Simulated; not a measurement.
# LiGa12O18 at 4 levels of theory: results, times and hardware

The system is a supercell of composition LiGa12O18. A run at the HSE06 level (31 atoms, 1×1×1 shifted k mesh) needed 42 s, on 8 threads of an Intel Xeon 6975P-C (Granite Rapids), building on an earlier run. Every run below took under a minute.

Cell: 31 atoms, edges of 9.250, 5.877 and 6.416 Å, angles of 103.3°, 103.9° and 90°, 10.61 Å³ per atom. Single points with forces, run with an electronic-structure code. Settings: a 1×1×1 shifted k mesh; spin-polarised; total moment held. Hardware for each run: 8 threads of an Intel Xeon 6975P-C (Granite Rapids).
- LDA (plane waves to 420 eV with PAW (an earlier set)): 2.7 s; gap 0.08 eV, largest force 0.294 eV/Å, net moment 1.00 μB
- PBE (plane waves to 550 eV with PAW (an earlier set)): 3.9 s; gap 0.11 eV, largest force 0.020 eV/Å, net moment 1.00 μB
- r²SCAN (plane waves to 500 eV with PAW (an earlier set)): 6.6 s; gap 0.17 eV, largest force 0.233 eV/Å, net moment 1.00 μB
- HSE06 (plane waves to 420 eV with PAW (an earlier set); started from an earlier run; also populations, field gradients and analysis of states): 42 s; gap 0.66 eV, largest force 0.293 eV/Å, net moment 1.00 μB

No ratio to PBE is drawn for r²SCAN or HSE06, since the runs differ in settings. The gap is 0.58 eV wider with HSE06 than with LDA. At one k point in this cell, the results of HSE06 may be off.

The HSE06 run was launched with `dft run input.yaml --threads 8 --pin off --max-ram 18841MiB --backend cpu --events-out ev --progress --plain --runs-dir out`.

Each time is the wall time of a single run on a shared host, where other jobs can slow it. The program was a development build of December 2026, and later builds may differ in speed. With spin, its times can include a search for a lower state. Gaps lie between the cell's highest filled and lowest empty level on the k mesh. The 1×1×1 mesh is coarse, and a denser one would cost more. The results hold for the settings shown, and need not be converged.
